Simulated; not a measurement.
# C12H22O3Zr: results and run times by method

C12H22O3Zr has 38 atoms, and is taken here with a charge of +1 and with spin multiplicity 2. A run at the PBE0-D4/def2-TZVP level (637 basis functions) needed 23 s, on one NVIDIA H100 GPU and 2 threads of an AMD EPYC 7R13 (Zen 3). Every run below took under five minutes.

Neighbour distances include: Zr–O 1.95 Å, Zr–C 2.54 to 2.56 Å, C–O 1.39 Å, C–C 1.42 to 1.52 Å. Single points, run with an electronic-structure code. Settings: def2-TZVP (637 functions); unrestricted; no search from other starts; density fitting; core potential. Each one ran with one NVIDIA H100 GPU and 2 threads of an AMD EPYC 7R13 (Zen 3).

| Method | Energy (hartree) | Wall time | Notes |
| --- | --- | --- | --- |
| PBE-D4 | −742.61378 | 22 s | started from an earlier run |
| LC-ωPBE | −742.99364 | 24 s | started from an earlier run |
| PBE0-D4 | −742.63378 | 23 s |  |

No ratio to PBE-D4 is drawn for LC-ωPBE or PBE0-D4, because of different settings or a start from an earlier run.

The starting geometry is the same as above. Geometry optimisation, computed with an electronic-structure code. Settings: def2-SVP (351 functions); unrestricted; no search from other starts; core potential. r²SCAN-D4 took 2.8 min on one NVIDIA H100 GPU and 2 threads of an AMD EPYC 7R13 (Zen 3). Result: energy −742.31567 hartree.

The PBE0-D4/def2-TZVP run was launched with `dft run in.yaml --threads 2 --pin off --events-out ev --progress --plain --max-ram 32768MiB --backend cuda --devices 0, --max-vram 18GiB`.

Each time is the wall time of a single run on a host shared with other jobs, which makes it rough. Other jobs may have used the GPU too. The times of the program are those of a development build of December 2026. Results belong to these settings; their convergence is not shown here.
